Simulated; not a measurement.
# The cost of calculations on In31P33

The system is a supercell of composition In31P33 with a charge of −2 per cell. A run at the HSE06 level (64 atoms, 1×1×1 shifted k mesh) finished in 27 s, on one NVIDIA GB200 GPU and 8 threads of an Arm Neoverse V2.

Cell: 64 atoms, edges of 11.756 Å, angles of 90°, 25.39 Å³ per atom. Single point with forces, populations and analysis of states, run with an electronic-structure code. Settings: plane waves to 420 eV with PAW; a 1×1×1 shifted k mesh; no spin polarisation; symmetry off. HSE06 took 27 s on one NVIDIA GB200 GPU and 8 threads of an Arm Neoverse V2. Result: largest force 0.250 eV/Å.

At one k point in this cell, the results of HSE06 may be off.

Starting cell: 64 atoms, edges of 11.756 Å, angles of 90°, 25.39 Å³ per atom. Its atoms' positions may differ from those above. Relaxation of the atoms, computed with an electronic-structure code. Further output: populations. Settings: plane waves to 420 eV with PAW; a 1×1×1 shifted k mesh; no spin polarisation; symmetry off. PBEsol took 7.9 s on one NVIDIA GB200 GPU and 8 threads of an Arm Neoverse V2. Result: gap 0.35 eV.

The HSE06 run was launched with `dft run in.yaml --threads 8 --pin off --max-ram 118750MiB --runs-dir r --events-out ev --progress --plain --backend cuda --devices 0, --max-vram 170GiB`.

Times are wall-clock times, each measured once on a shared host, where other jobs can slow it. Other jobs may have used the GPU too. The program was a development build of December 2026, and later builds may differ in speed. Gaps lie between the cell's highest filled and lowest empty level on the k mesh. Results belong to these settings; their convergence is not shown here.
